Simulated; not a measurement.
Timings for AlNH4S: HF and r²SCAN

AlNH4S has 7 atoms, and is taken here as neutral and with spin multiplicity 1. A run at the r²SCAN-D4/def2-SVP level (70 basis functions) took 0.92 s, on 2 threads of an Arm Neoverse V2.

Neighbour distances include: Al–S 2.61 Å, N–S 1.73 Å, Al–N 1.81 Å, S–H 1.35 Å. No bond of normal length joins AlNH2S, H and H, which come within 0.92 Å. Single points, run with an electronic-structure code. Hardware for each run: 2 threads of an Arm Neoverse V2.

Method     Basis                    Energy (hartree)  Wall time  Notes
r²SCAN-D4  def2-SVP (70 functions)  −697.36577        0.92 s     no search from other starts
HF         STO-3G (27 functions)    −688.12020        0.08 s

No cost ratio is given, since the runs differ in settings.

The r²SCAN-D4/def2-SVP run was launched with:
    dft run input.yaml --threads 2 --pin off --max-ram 4350MiB --events-out events.jsonl --progress --plain --runs-dir runs

Each time is the wall time of a single run on a host shared with other jobs, which makes it rough. The program was a development build of December 2026, and later builds may differ in speed. Unless noted, its times include a search for a lower state from other starts. Results belong to these settings; their convergence is not shown here.
